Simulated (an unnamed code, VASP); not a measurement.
How long does HSE06 take for KCaI3?

The system is a crystal of composition KCaI3. A run at the HSE06 level (5 atoms, 2×2×2 k mesh) finished in 3.2 min in VASP, with 1 MPI rank on an Intel Xeon.

Cell: 5 atoms, space group Pm-3m, edges of 6.141 Å, angles of 90°, 46.32 Å³ per atom. Single points, run with VASP 6.6.1. Settings: no spin polarisation.

Method  Basis                         k mesh  Gap (eV)  Pressure (GPa)  Wall time  Hardware                                                 Notes
PBE     PAW (Ca_sv, I, K_sv), 520 eV  4×4×4   3.27      0.3             53 s       1 MPI rank, Intel Xeon Platinum 8488C (Sapphire Rapids)  also fields on a grid
r²SCAN  PAW (Ca_sv, I, K_sv), 550 eV  4×4×4   3.89      0.0             2.8 min    1 MPI rank, Intel Xeon                                   also fields on a grid
HSE06   PAW (Ca_sv, I, K_sv), 400 eV  2×2×2   4.21      0.3             3.2 min    1 MPI rank, Intel Xeon

No ratio to PBE is drawn for r²SCAN or HSE06, since the runs differ in hardware and settings. The times of r²SCAN and HSE06 include a first step with PBE, which took 39 s and 15 s.

Starting cell: 5 atoms, space group Pm-3m, edges of 6.054 Å, angles of 90°, 44.37 Å³ per atom. Relaxation of cell and atoms, run with the unnamed code. Further output: fields on a grid. Settings: plane waves to 500 eV with PAW; a 4×4×4 k mesh; no spin polarisation; r²SCAN+rVV10. Result: relaxed volume 45.06 Å³/atom, gap 3.78 eV.

Each step of the HSE06 run was launched with:
    mpirun -np 1 vasp_std > vasp.out

Each time is the wall time of a single run on a host shared with other jobs, which makes it rough. The unnamed code was a development build of December 2026. Gaps are read on the k mesh, which can miss the band edges. Results belong to these settings; their convergence is not shown here.
